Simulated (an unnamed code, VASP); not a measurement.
# How long does r²SCAN take for Ag2SnAs2?

The system is a crystal of composition Ag2SnAs2. A relaxation of cell and atoms at the r²SCAN+rVV10 level (5 atoms, 6×6×4 k mesh) finished in 32 min in VASP, with 1 MPI rank on an Intel Xeon.

Starting cell: 5 atoms, space group P-3m1, edges of 4.083, 4.083 and 7.266 Å, angles of 90°, 90° and 120°, 20.98 Å³ per atom. Relaxation of cell and atoms, run with VASP 6.6.1. Settings: plane waves to 550 eV with PAW (Ag, As, Sn_d); a 6×6×4 k mesh; no spin polarisation. r²SCAN+rVV10 took 32 min with 1 MPI rank on an Intel Xeon. Result: relaxed volume 21.22 Å³/atom, no gap.

The time of r²SCAN+rVV10 includes a first relaxation with PBE, which took 4.0 min.

Starting cell: 5 atoms, space group P-3m1, edges of 4.336, 4.336 and 7.186 Å, angles of 90°, 90° and 120°, 23.40 Å³ per atom. Relaxation of cell and atoms, run with the unnamed code. Settings: plane waves to 420 eV with PAW; a 6×6×4 k mesh; no spin polarisation; PBEsol. Result: relaxed volume 20.98 Å³/atom, no gap.

Each step of the r²SCAN+rVV10 run was launched with `mpirun -np 1 vasp_std > vasp.out`.

Times are wall-clock times, each measured once on a host shared with other jobs, which makes it rough. Results belong to these settings; their convergence is not shown here.
